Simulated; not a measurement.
# Timings for C5H12NO: r²SCAN, CCSD(T) and more

C5H12NO (SMILES CC[N+](C)=COC) has 19 atoms, and is taken here with a charge of +1 and with spin multiplicity 1. A run at the CCSD(T)/def2-SVP level (158 basis functions) needed 48 s, on 4 threads of an Arm Neoverse V2. Every run below took under a minute.

Neighbour distances: C–O 1.29 to 1.45 Å, C–N 1.30 to 1.49 Å, C–C 1.53 Å, C–H 1.09 to 1.10 Å. Single points, run with an electronic-structure code. Hardware for each run: 4 threads of an Arm Neoverse V2.

| Method | Basis | Energy (hartree) | Correlation energy (hartree) | Wall time | Notes |
| --- | --- | --- | --- | --- | --- |
| MP2 | def2-TZVPP (385 functions) | −326.82734 | −1.28350 | 9.9 s | 7 frozen orbitals |
| CCSD(T) | def2-SVP (158 functions) | −326.33364 | −1.15577 | 48 s | 7 frozen orbitals |

No ratio is drawn from the two times, since the runs differ in settings.

Another geometry was used too. Neighbour distances: C–O 1.29 to 1.43 Å, C–N 1.29 to 1.46 Å, C–C 1.52 Å, C–H 1.09 Å. Single point, run with an electronic-structure code. Settings: def2-SVP (158 functions); no search from other starts. r²SCAN-D4 took 1.9 s on 4 threads of an Arm Neoverse V2. Result: energy −327.05037 hartree.

The CCSD(T)/def2-SVP run was launched with `dft run input.yaml --threads 4 --pin off --max-ram 7830MiB --events-out events.jsonl --progress --plain --runs-dir runs`.

Times are wall-clock times, each measured once on a host shared with other jobs, which makes it rough. The times of the program are those of a development build of December 2026. Unless noted, its times include a search for a lower state from other starts. The results hold for the settings shown, and need not be converged.
